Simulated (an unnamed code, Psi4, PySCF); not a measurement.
C3H5F: results and run times by method

C3H5F (SMILES C=CCF) has 9 atoms, and is taken here as neutral and with spin multiplicity 1. A run at the CCSD(T)/def2-QZVPP level (378 basis functions) needed 7.0 s in the unnamed code, on one NVIDIA H100 GPU and 2 threads of an AMD EPYC 7R13 (Zen 3).

Neighbour distances: C–F 1.38 Å, C–C 1.32 to 1.49 Å, C–H 1.08 to 1.10 Å. Single points, run with the unnamed code.

Method        Basis                       Energy (hartree)  Correlation energy (hartree)  HOMO–LUMO gap (eV)  Dipole (D)  Wall time  Hardware                                            Notes
LDA           def2-TZVPP (194 functions)  −215.47972        –                             5.60                –           1.3 s      2 threads, AMD EPYC 7R13 (Zen 3)
revPBE-D4     def2-TZVPP (194 functions)  −217.17431        –                             5.68                –           1.8 s      2 threads, AMD EPYC 7R13 (Zen 3)
B97M-V        def2-TZVPP (194 functions)  −217.19239        –                             6.17                –           6.0 s      2 threads, AMD EPYC 7R13 (Zen 3)
r²SCAN-D4     def2-TZVPP (194 functions)  −217.11078        –                             6.12                1.66        3.7 s      2 threads, AMD EPYC 7R13 (Zen 3)                    also forces
CAM-B3LYP-D4  def2-TZVPP (194 functions)  −217.14114        –                             10.37               –           2.6 s      2 threads, AMD EPYC 7R13 (Zen 3)
HSE06-D4      def2-TZVPP (194 functions)  −216.97632        –                             7.07                –           2.4 s      2 threads, AMD EPYC 7R13 (Zen 3)
PBE0-D4       def2-TZVPP (194 functions)  −216.98780        –                             7.86                –           2.4 s      2 threads, AMD EPYC 7R13 (Zen 3)
PBE-QIDH      def2-TZVPP (194 functions)  −216.95298        –                             –                   –           5.5 s      2 threads, AMD EPYC 7R13 (Zen 3)                    4 frozen orbitals
RPA@PBE       def2-TZVPP (194 functions)  −217.17037        −1.19898                      –                   –           3.8 s      2 threads, AMD EPYC 7R13 (Zen 3)                    4 frozen orbitals
CCSD(T)       def2-TZVPP (194 functions)  −216.81573        −0.80305                      –                   –           2.1 s      1 × NVIDIA H100 + 2 threads, AMD EPYC 7R13 (Zen 3)  4 frozen orbitals
CCSD(T)       def2-QZVPP (378 functions)  −216.87701        −0.85461                      –                   –           7.0 s      1 × NVIDIA H100 + 2 threads, AMD EPYC 7R13 (Zen 3)  4 frozen orbitals

No ratio to LDA/def2-TZVPP is drawn for the higher levels, because of different hardware or settings or possibly different loads on the hosts. A busy host probably lengthened the run of RPA@PBE/def2-TZVPP.

Another geometry was used too. Neighbour distances: C–F 1.39 Å, C–C 1.32 to 1.49 Å, C–H 1.08 to 1.10 Å. Single points, computed with Psi4 1.11. Settings: def2-SVP (81 functions).

Method      Energy (hartree)  Correlation energy (hartree)  HOMO–LUMO gap (eV)  Dipole (D)  Notes
PBE         −216.70941        –                             5.66                1.62
r²SCAN      −216.84737        –                             6.12                1.77
HF          −215.75518        –                             14.66               2.17        also forces
B3LYP       −216.97214        –                             7.49                1.77        also forces
DSD-PBEP86  −216.53843        –                             –                   –           4 frozen orbitals; density fitting for correlation
MP2         −216.34344        −0.58827                      –                   –           4 frozen orbitals
MP3         −216.37493        −0.61976                      –                   –           4 frozen orbitals
CCSD(T)     −216.40093        −0.64575                      –                   –           4 frozen orbitals

No ratio to PBE is drawn for the higher levels, since the runs differ in hardware or settings. MP2 gives 91 % of the correlation energy of CCSD(T).

Neighbour distances at the start: C–F 1.38 Å, C–C 1.34 to 1.50 Å, C–H 1.10 to 1.12 Å. Geometry optimisations, computed with the unnamed code.

Method     Basis                       Energy (hartree)  Dipole (D)  Wall time  Hardware                                                 Notes
PBE-D4     def2-SVP (81 functions)     −216.71765        1.53        14 s       2 threads, Intel Xeon at 2.5 GHz (Skylake/Cascade Lake)
r²SCAN-D4  def2-TZVPP (194 functions)  −217.11086        1.70        29 s       4 threads, AMD EPYC (Zen 3)
PBE0-D4    def2-TZVPP (194 functions)  −216.98780        1.69        57 s       2 threads, Intel Xeon at 2.5 GHz (Skylake/Cascade Lake)
B2PLYP     def2-TZVPP (194 functions)  −217.06342        –           1.7 min    4 threads, AMD EPYC (Zen 3)                              4 frozen orbitals

No ratio to PBE-D4/def2-SVP is drawn for r²SCAN-D4/def2-TZVPP, PBE0-D4/def2-TZVPP or B2PLYP/def2-TZVPP, since the runs differ in hardware or settings.

Neighbour distances: C–F 1.39 Å, C–C 1.32 to 1.49 Å, C–H 1.08 to 1.10 Å. Single points, computed with PySCF 2.14.0.

Method   Basis                      Energy (hartree)  Correlation energy (hartree)  HOMO–LUMO gap (eV)  Dipole (D)  Notes
PBE      def2-SVP (81 functions)    −216.70941        –                             5.66                1.62
r²SCAN   def2-SVP (81 functions)    −216.84736        –                             6.12                1.77
HF       def2-SVP (81 functions)    −215.75518        –                             14.66               2.17        also forces
B3LYP    def2-SVP (81 functions)    −216.97214        –                             7.49                1.77
B2PLYP   def2-SVP (81 functions)    −216.75571        –                             –                   –           4 frozen orbitals
MP2      def2-TZVP (154 functions)  −216.74019        −0.72948                      –                   –           4 frozen orbitals
CCSD(T)  def2-SVP (81 functions)    −216.40093        −0.64575                      –                   –           4 frozen orbitals

The CCSD(T)/def2-QZVPP run was launched with:
    dft run in.yaml --threads 2 --pin off --events-out ev --progress --plain --max-ram 22528MiB --backend cuda --devices 0, --max-vram 18GiB

Times are wall-clock times, each measured once on a host shared with other jobs, which makes it rough. Other jobs may have used the GPU too. The unnamed code was a development build of December 2026, and later builds may differ in speed. Unless noted, its times include a search for a lower state from other starts. The results hold for the settings shown, and need not be converged.
